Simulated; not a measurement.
# How long does PBE0 take for HfH3SeO2F?

HfH3SeO2F has 8 atoms, and is taken here with a charge of +1 and with spin multiplicity 2. A run at the PBE0/def2-TZVPD level (247 basis functions) took 65 s, on 2 threads of an AMD EPYC (Zen 3). Every run below took under five minutes.

Neighbour distances include: Hf–Se 2.60 Å, Hf–F 1.91 Å, Hf–O 1.90 to 1.91 Å, Se–H 1.47 Å. Single point, computed with an electronic-structure code. Settings: def2-SVPD (169 functions); unrestricted; density fitting; scalar-relativistic; core potential. ωB97X took 16 s on 4 threads of an Intel Xeon Platinum 8259CL (Cascade Lake). Result: energy −2723.24461 hartree.

Another geometry was used too. Neighbour distances include: Hf–Se 2.61 Å, Hf–F 1.93 Å, Hf–O 1.92 Å, Se–H 1.48 Å. Single point, computed with an electronic-structure code. Settings: def2-TZVPD (247 functions); unrestricted; core potential. PBE0 took 65 s on 2 threads of an AMD EPYC (Zen 3). Result: energy −2701.17503 hartree.

The PBE0/def2-TZVPD run was launched with `dft run input.yaml --threads 2 --pin off --max-ram 4350MiB --events-out events.jsonl --progress --plain --runs-dir runs`.

Times are wall-clock times, each measured once on a host shared with other jobs, which makes it rough. The times of the program are those of a development build of December 2026. Unless noted, its times include a search for a lower state from other starts. Results belong to these settings; their convergence is not shown here.
